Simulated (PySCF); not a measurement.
# How long does PBE0 take for C4H10BNO2?

C4H10BNO2 (SMILES CN=CCCB(O)O) has 18 atoms, and is taken here as neutral and with spin multiplicity 1. An NMR calculation at the PBE0/pcSseg-1 level (186 basis functions) finished in 49 s in PySCF, on 1 thread of an Arm Neoverse N1.

Neighbour distances include: C–N 1.26 to 1.43 Å, B–O 1.35 to 1.36 Å, C–C 1.50 to 1.53 Å, B–C 1.60 Å. NMR calculations, computed with PySCF 2.14.0 (with in-house routines). Settings: density fitting. Each run used 1 thread of an Arm Neoverse N1.
- LDA (IGLO-II, 236 functions): 54 s; mean C shielding 117.7 ppm, mean H shielding 28.28 ppm, HOMO–LUMO gap 4.13 eV
- PBE0 (pcSseg-1, 186 functions; also field gradients): 49 s; mean C shielding 123.0 ppm, mean H shielding 28.44 ppm, HOMO–LUMO gap 6.84 eV
- ωB97X (MINI, 50 functions; also field gradients): 13 s; mean C shielding 172.7 ppm, mean H shielding 27.32 ppm, HOMO–LUMO gap 11.61 eV

No ratio to LDA/IGLO-II is drawn for PBE0/pcSseg-1 or ωB97X/MINI, since the runs differ in settings.

Each time is the wall time of a single run on a shared host, where other jobs can slow it. Results belong to these settings; their convergence is not shown here.
